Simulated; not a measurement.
# Timings for C4H14GaN: PBE, CCSD(T) and more

C4H14GaN has 20 atoms, and is taken here as neutral and with spin multiplicity 1. A run at the CCSD(T)/def2-SVP level (172 basis functions) took 63 s, on 4 threads of an Arm Neoverse V2, building on an earlier run. Every run below took under five minutes.

Neighbour distances include: Ga–N 2.16 Å, C–N 1.46 to 1.48 Å, C–C 1.51 Å, Ga–H 1.58 to 1.59 Å. Single points, computed with an electronic-structure code. Settings: no search from other starts. Each run used 4 threads of an Arm Neoverse V2.

| Method | Basis | Energy (hartree) | Correlation energy (hartree) | HOMO–LUMO gap (eV) | Wall time | Notes |
| --- | --- | --- | --- | --- | --- | --- |
| PBE-D4 | def2-TZVP (287 functions) | −2139.93380 | – | 5.88 | 3.2 s | started from an earlier run |
| B97M-V | def2-TZVP (287 functions) | −2140.15126 | – | 6.36 | 17 s | started from an earlier run |
| r²SCAN-D4 | def2-TZVP (287 functions) | −2140.37886 | – | 6.64 | 7.0 s | started from an earlier run |
| HF | 6-31G (100 functions) | −2136.86990 | – | 13.69 | 0.75 s |  |
| B3LYP-D4 | 6-31G (100 functions) | −2140.12761 | – | 7.75 | 1.8 s |  |
| PBE0-D4 | def2-TZVP (287 functions) | −2140.01315 | – | 7.91 | 5.5 s | started from an earlier run |
| ωB97X-V | def2-TZVP (287 functions) | −2140.28802 | – | 12.21 | 14 s | started from an earlier run |
| PBE-QIDH | def2-TZVP (287 functions) | −2139.62622 | – | – | 27 s | 14 frozen orbitals; started from an earlier run; also forces |
| MP2 | def2-TZVP (287 functions) | −2138.52556 | −1.15170 | – | 6.0 s | 14 frozen orbitals; started from an earlier run |
| RPA@PBE | def2-TZVP (287 functions) | −2139.20906 | −1.91817 | – | 9.5 s | 14 frozen orbitals; started from an earlier run |
| CCSD(T) | def2-SVP (172 functions) | −2138.00274 | −1.10480 | – | 63 s | 14 frozen orbitals; started from an earlier run |

No ratio to PBE-D4/def2-TZVP is drawn for the higher levels, because of different settings or a start from an earlier run.

The CCSD(T)/def2-SVP run was launched with `dft run in.yaml --threads 4 --pin off --events-out ev --progress --plain --max-ram 4787MiB`.

Times are wall-clock times, each measured once on a shared host, where other jobs can slow it. The times of the program are those of a development build of December 2026. Results belong to these settings; their convergence is not shown here.
